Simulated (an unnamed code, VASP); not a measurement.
# The cost of calculations on KAsH6

The system is a periodic cell of composition KAsH6. A relaxation of cell and atoms at the r²SCAN+rVV10 level (8 atoms, 6×6×6 k mesh) took 2.1 h in VASP, with 1 MPI rank on an Intel Xeon.

Starting cell: 8 atoms, space group P-1, edges of 5.257, 4.830 and 4.760 Å, angles of 57.3°, 88.1° and 62.1°, 10.74 Å³ per atom. Relaxation of cell and atoms, run with VASP 6.6.1. Settings: plane waves to 550 eV with PAW (As, H, K_sv); a 6×6×6 k mesh; no spin polarisation. r²SCAN+rVV10 took 2.1 h with 1 MPI rank on an Intel Xeon. Result: relaxed volume 10.81 Å³/atom, no gap.

The time of r²SCAN+rVV10 includes a first relaxation with PBE, which took 25 min.

Starting cell: 8 atoms, space group P-1, edges of 5.141, 5.193 and 5.560 Å, angles of 63.6°, 89.8° and 61.8°, 14.13 Å³ per atom. Relaxation of cell and atoms, run with the unnamed code. Settings: plane waves to 420 eV with PAW; a 6×6×4 k mesh; no spin polarisation; PBEsol. Result: relaxed volume 10.74 Å³/atom, no gap.

Each step of the r²SCAN+rVV10 run was launched with `mpirun -np 1 vasp_std > vasp.out`.

Times are wall-clock times, each measured once on a shared host, where other jobs can slow it. The unnamed code was a development build of December 2026. The results hold for the settings shown, and need not be converged.
